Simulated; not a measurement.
# How long does ωB97X-V take for SbHOF2?

SbHOF2 (SMILES [OH][Sb]([F])[F]) has 5 atoms, and is taken here as neutral and with spin multiplicity 3, which need not be its ground state. A run at the ωB97X-V/x2c-TZVPPall level (167 basis functions) needed 63 s, on 2 threads of an Arm Neoverse V1.

Neighbour distances: Sb–F 2.38 Å, Sb–O 2.40 Å, O–H 1.20 Å. The geometry need not be a minimum. Single point with forces, computed with an electronic-structure code. Settings: x2c-TZVPPall (167 functions); unrestricted. ωB97X-V took 63 s on 2 threads of an Arm Neoverse V1. Result: energy −6756.18468 hartree, dipole 6.43 D.

Another geometry was used too. Neighbour distances: Sb–F 1.86 to 1.88 Å, Sb–O 1.89 Å, O–H 0.98 Å. The geometry need not be a minimum. Single point with forces, run with an electronic-structure code. Settings: def2-TZVPP (157 functions); unrestricted; core potential. B97M-V took 2.1 min on 2 threads of an Arm Neoverse V1. Result: energy −515.68828 hartree, dipole 0.82 D.

The ωB97X-V/x2c-TZVPPall run was launched with `dft run in.yaml --threads 2 --pin off --events-out ev --progress --plain --max-ram 4352MiB`.

Each time is the wall time of a single run on a host shared with other jobs, which makes it rough. The program was a development build of December 2026, and later builds may differ in speed. Unless noted, its times include a search for a lower state from other starts. Results belong to these settings; their convergence is not shown here.
